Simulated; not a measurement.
# Ta3Ru2 at 3 levels of theory: results, times and hardware

The system is a crystal of composition Ta3Ru2. A relaxation of cell and atoms at the r²SCAN level (10 atoms, 12×12×4 k mesh) needed 26 min, on 2 threads of an Arm Neoverse V1.

Starting cell: 10 atoms, space group P4/mmm, edges of 3.202, 3.202 and 15.827 Å, angles of 90°, 16.23 Å³ per atom. Relaxations of cell and atoms, run with an electronic-structure code. Settings: a 12×12×4 k mesh.
- PBE (plane waves to 420 eV with PAW; no spin polarisation; also fields on a grid): 6.7 min on 1 thread of an Arm Neoverse V2; relaxed volume 16.42 Å³/atom, no gap
- PBEsol (plane waves to 420 eV with PAW; no spin polarisation): 2.0 min on 2 threads of an Intel Xeon 6975P-C (Granite Rapids); relaxed volume 15.90 Å³/atom, no gap
- r²SCAN (plane waves to 500 eV with PAW; spin-polarised; also populations): 26 min on 2 threads of an Arm Neoverse V1; relaxed volume 16.18 Å³/atom, no gap, net moment 1.31 μB

No ratio to PBE is drawn for r²SCAN, since the runs differ in hardware and settings.

The r²SCAN run was launched with `dft run input.yaml --threads 2 --pin off --max-ram 5120MiB --backend cpu --events-out ev --progress --plain --runs-dir out`.

Each time is the wall time of a single run on a host shared with other jobs, which makes it rough. The program was a development build of December 2026, and later builds may differ in speed. With spin, its times can include a search for a lower state. Some runs may not have reached the lowest state. Results belong to these settings; their convergence is not shown here.
